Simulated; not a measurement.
# What PBE and r²SCAN cost for LiPd2Hg

The system is a crystal of composition LiPd2Hg. A relaxation of cell and atoms at the r²SCAN level (4 atoms, 12×12×12 k mesh) needed 90 s, on 1 thread of an Arm Neoverse V1.

Starting cell: 4 atoms, space group Fm-3m, edges of 4.484 Å, angles of 60°, 15.93 Å³ per atom. Relaxations of cell and atoms, run with an electronic-structure code. Settings: a 12×12×12 k mesh; no spin polarisation.

| Method | Basis | Relaxed volume (Å³/atom) | Gap (eV) | Wall time | Hardware |
| --- | --- | --- | --- | --- | --- |
| PBE | PAW, 420 eV | 16.28 | none | 28 s | 1 thread, Arm Neoverse V2 |
| r²SCAN | PAW, 500 eV | 15.80 | none | 90 s | 1 thread, Arm Neoverse V1 |

No cost ratio is given, since the runs differ in hardware and settings.

The r²SCAN run was launched with `dft run input.yaml --threads 1 --pin off --max-ram 2560MiB --backend cpu --events-out ev --progress --plain --runs-dir out`.

Times are wall-clock times, each measured once on a host shared with other jobs, which makes it rough. The times of the program are those of a development build of December 2026. The results hold for the settings shown, and need not be converged.
